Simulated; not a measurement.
# What PBE and r²SCAN cost for C2HCl5

The system is a periodic cell of composition C2HCl5. A relaxation of cell and atoms at the r²SCAN level (32 atoms, 4×2×4 k mesh) finished in 2.9 min, on 8 threads of an Intel Xeon 6975P-C (Granite Rapids). Every run below took under ten minutes.

Starting cell: 32 atoms, space group P2_1/c, edges of 6.571, 11.510 and 9.497 Å, angles of 90°, 109.3° and 90°, 21.19 Å³ per atom. Relaxations of cell and atoms, computed with an electronic-structure code. Settings: a 4×2×4 k mesh; no spin polarisation. Each run used 8 threads of an Intel Xeon 6975P-C (Granite Rapids).

| Method | Basis | Relaxed volume (Å³/atom) | Gap (eV) | Wall time |
| --- | --- | --- | --- | --- |
| LDA | PAW, 420 eV | 18.30 | 4.36 | 2.1 min |
| PBE | PAW, 420 eV | 26.83 | 4.80 | 5.5 min |
| r²SCAN | PAW, 500 eV | 21.99 | 5.12 | 2.9 min |

No ratio to PBE is drawn for r²SCAN, since the runs differ in settings.

The r²SCAN run was launched with `dft run input.yaml --threads 8 --pin off --max-ram 22528MiB --backend cpu --events-out ev --progress --plain --runs-dir out`.

Each time is the wall time of a single run on a shared host, where other jobs can slow it. The program was a development build of December 2026, and later builds may differ in speed. Gaps are read on the k mesh, which can miss the band edges. The results hold for the settings shown, and need not be converged.
